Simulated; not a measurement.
# What PBE and r²SCAN cost for LiZr4N3

The system is a crystal of composition LiZr4N3. A run at the r²SCAN level (16 atoms, 12×12×2 k mesh) finished in 46 s, on 1 thread of an Intel Xeon 6975P-C (Granite Rapids). Every run below took under a minute.

Cell: 16 atoms, space group P6_3/mmc, edges of 3.243, 3.243 and 26.440 Å, angles of 90°, 90° and 120°, 15.05 Å³ per atom. Single points with forces and stress, run with an electronic-structure code. Settings: no spin polarisation. Each run used 1 thread of an Intel Xeon 6975P-C (Granite Rapids).

| Method | Basis | k mesh | Gap (eV) | Pressure (GPa) | Largest force (eV/Å) | Wall time |
| --- | --- | --- | --- | --- | --- | --- |
| PBE | PAW, 420 eV | 6×6×1 | none | −0.1 | 0.059 | 5.1 s |
| r²SCAN | PAW, 500 eV | 12×12×2 | none | −0.5 | 0.196 | 46 s |

No cost ratio is given, since the runs differ in settings.

The r²SCAN run was launched with `dft run input.yaml --threads 1 --pin off --max-ram 2560MiB --backend cpu --events-out ev --progress --plain --runs-dir out`.

Times are wall-clock times, each measured once on a shared host, where other jobs can slow it. The program was a development build of December 2026, and later builds may differ in speed. The results hold for the settings shown, and need not be converged.
